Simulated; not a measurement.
# Ga8P7H24 at 9 levels of theory: results, times and hardware

Ga8P7H24 has 39 atoms, and is taken here with a charge of −1 and with spin multiplicity 1. A run at the RPA@PBE/def2-SVP level (502 basis functions) took 15 s, on one NVIDIA H100 GPU and 2 threads of an AMD EPYC 7R13 (Zen 3), building on an earlier run. Every run below took under a minute.

Neighbour distances: Ga–P 2.32 to 2.43 Å, Ga–H 1.56 to 1.58 Å, P–H 1.42 to 1.43 Å. Single points, run with an electronic-structure code. Settings: no search from other starts. Each one ran with one NVIDIA H100 GPU and 2 threads of an AMD EPYC 7R13 (Zen 3).

| Method | Basis | Energy (hartree) | Correlation energy (hartree) | HOMO–LUMO gap (eV) | Wall time | Notes |
| --- | --- | --- | --- | --- | --- | --- |
| PBE-D4 | def2-SVP (502 functions) | −17796.96198 | – | 3.61 | 12 s | density fitting; started from an earlier run |
| r²SCAN-D4 | def2-SVP (502 functions) | −17800.19913 | – | 4.03 | 15 s | density fitting; started from an earlier run; also forces |
| HF | 6-31G (355 functions) | −17782.39795 | – | 10.56 | 11 s |  |
| B3LYP-D4 | 6-31G (355 functions) | −17800.69986 | – | 5.17 | 12 s |  |
| CAM-B3LYP-D4 | def2-SVP (502 functions) | −17801.40175 | – | 7.69 | 15 s | density fitting; started from an earlier run |
| PBE0-D4 | def2-SVP (502 functions) | −17797.53917 | – | 5.44 | 9.5 s | density fitting; started from an earlier run |
| PBE-QIDH | def2-SVP (502 functions) | −17794.03048 | – | – | 16 s | 107 frozen orbitals; density fitting; started from an earlier run |
| MP2 | def2-SVP (502 functions) | −17785.38596 | −2.68948 | – | 12 s | 107 frozen orbitals; started from an earlier run |
| RPA@PBE | def2-SVP (502 functions) | −17786.70003 | −4.28848 | – | 15 s | 107 frozen orbitals; started from an earlier run |

No ratio to PBE-D4/def2-SVP is drawn for the higher levels, because of different settings or a start from an earlier run.

The RPA@PBE/def2-SVP run was launched with `dft run in.yaml --threads 2 --pin off --events-out ev --progress --plain --max-ram 32768MiB --backend cuda --devices 0, --max-vram 18GiB`.

Each time is the wall time of a single run on a host shared with other jobs, which makes it rough. Other jobs may have used the GPU too. The times of the program are those of a development build of December 2026. Results belong to these settings; their convergence is not shown here.
